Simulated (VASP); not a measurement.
# Timings for Mn3Sb: PBEsol and r²SCAN

The system is a crystal of composition Mn3Sb. A relaxation of cell and atoms at the r²SCAN level (4 atoms, 12×12×12 k mesh) finished in 33 min in VASP, with 1 MPI rank on an Intel Xeon (Emerald Rapids).

Starting cell: 4 atoms, space group Pm-3m, edges of 4.002 Å, angles of 90°, 16.02 Å³ per atom. Relaxations of cell and atoms, run with VASP 6.6.1. Further output: populations. Settings: spin-polarised.
- PBEsol (plane waves to 600 eV with PAW (Mn_pv, Sb); 6×6×6 mesh): 7.9 min with 1 MPI rank on an Intel Xeon Platinum 8259CL (Cascade Lake); relaxed volume 13.28 Å³/atom, no gap, net moment 6.02 μB
- r²SCAN (plane waves to 550 eV with PAW (Mn_pv, Sb); 12×12×12 mesh): 33 min with 1 MPI rank on an Intel Xeon (Emerald Rapids); relaxed volume 16.89 Å³/atom, no gap, net moment 11.47 μB

No cost ratio is given, since the runs differ in hardware and settings. The time of r²SCAN includes a first relaxation with PBE, which took 10 min.

Each step of the r²SCAN run was launched with `mpirun -np 1 vasp_std > vasp.out`.

Times are wall-clock times, each measured once on a host shared with other jobs, which makes it rough. Results belong to these settings; their convergence is not shown here.
